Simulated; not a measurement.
What PBE and CCSD(T) cost for C2H5AlBClO

C2H5AlBClO has 11 atoms, and is taken here as neutral and with spin multiplicity 1. A run at the CCSD(T)/def2-TZVPP level (278 basis functions) took 3.5 min, on 4 threads of an Arm Neoverse V1. Every run below took under five minutes.

Neighbour distances include: C–Cl 1.76 Å, Al–O 1.67 Å, Al–B 2.02 Å, C–C 1.50 Å. Single points, computed with an electronic-structure code. Each run used 4 threads of an Arm Neoverse V1.

Method     Basis                       Energy (hartree)  Correlation energy (hartree)  HOMO–LUMO gap (eV)  Dipole (D)  Wall time  Notes
PBE-D4     def2-TZVPP (278 functions)  −881.48277        –                             2.83                4.94        3.1 s      also forces
r²SCAN-D4  def2-TZVPP (278 functions)  −881.86389        –                             3.19                5.21        6.0 s      also forces
PBE0-D4    def2-TZVPP (278 functions)  −881.55020        –                             4.51                –           4.0 s
ωB97M-V    def2-TZVPP (278 functions)  −881.90857        –                             8.20                5.48        15 s       also forces
ωB97X-V    def2-TZVPP (278 functions)  −881.85035        –                             8.43                –           10 s
B2PLYP     def2-TZVPP (278 functions)  −881.62637        –                             –                   –           8.5 s      14 frozen orbitals
MP2        def2-QZVPP (518 functions)  −880.73493        −1.02361                      –                   –           31 s       14 frozen orbitals
CCSD(T)    def2-TZVPP (278 functions)  −880.72163        −1.03810                      –                   –           3.5 min    14 frozen orbitals

At the same numerical settings on the same kind of machine, r²SCAN-D4/def2-TZVPP took about 2.0 times as long as PBE-D4/def2-TZVPP, and ωB97M-V/def2-TZVPP about 4.7 times. No ratio to PBE-D4/def2-TZVPP is drawn for the other higher levels, since the runs differ in settings.

The CCSD(T)/def2-TZVPP run was launched with:
    dft run in.yaml --threads 4 --pin off --events-out ev --progress --plain --max-ram 10444MiB

Each time is the wall time of a single run on a host shared with other jobs, which makes it rough. The times of the program are those of a development build of December 2026. Unless noted, its times include a search for a lower state from other starts. Results belong to these settings; their convergence is not shown here.
